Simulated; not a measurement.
# SnSiNH4F: results and run times by method

SnSiNH4F (SMILES [F][Sn][NH][SiH3]) has 8 atoms, and is taken here as neutral and with spin multiplicity 1. A run at the CCSD(T)/def2-SVP level (92 basis functions) finished in 10 s, on 1 thread of an Intel Xeon 6975P-C (Granite Rapids). Every run below took under a minute.

Neighbour distances include: Sn–F 1.98 Å, Sn–N 2.05 Å, Si–N 1.76 Å, Si–H 1.49 to 1.50 Å. Single points, computed with an electronic-structure code. Settings: core potential. Each run used 1 thread of an Intel Xeon 6975P-C (Granite Rapids).
- MP2 (def2-TZVPP, 210 functions; 11 frozen orbitals): 7.2 s; energy −659.56551 hartree, correlation energy −0.90194 hartree
- CCSD(T) (def2-SVP, 92 functions; 11 frozen orbitals): 10 s; energy −658.95601 hartree, correlation energy −0.60520 hartree

No cost ratio is given, since the runs differ in settings.

Another geometry was used too. Neighbour distances include: Sn–F 2.06 Å, Sn–N 2.08 Å, Si–N 1.75 Å, Si–H 1.45 to 1.47 Å. Single point, computed with an electronic-structure code. Settings: def2-SVP (92 functions); no search from other starts; core potential. r²SCAN-D4 took 1.5 s on 1 thread of an Intel Xeon 6975P-C (Granite Rapids). Result: energy −660.61928 hartree, HOMO–LUMO gap 3.64 eV.

The CCSD(T)/def2-SVP run was launched with `dft run input.yaml --threads 1 --pin off --max-ram 2610MiB --events-out events.jsonl --progress --plain --runs-dir runs`.

Times are wall-clock times, each measured once on a shared host, where other jobs can slow it. The program was a development build of December 2026, and later builds may differ in speed. Unless noted, its times include a search for a lower state from other starts. Results belong to these settings; their convergence is not shown here.
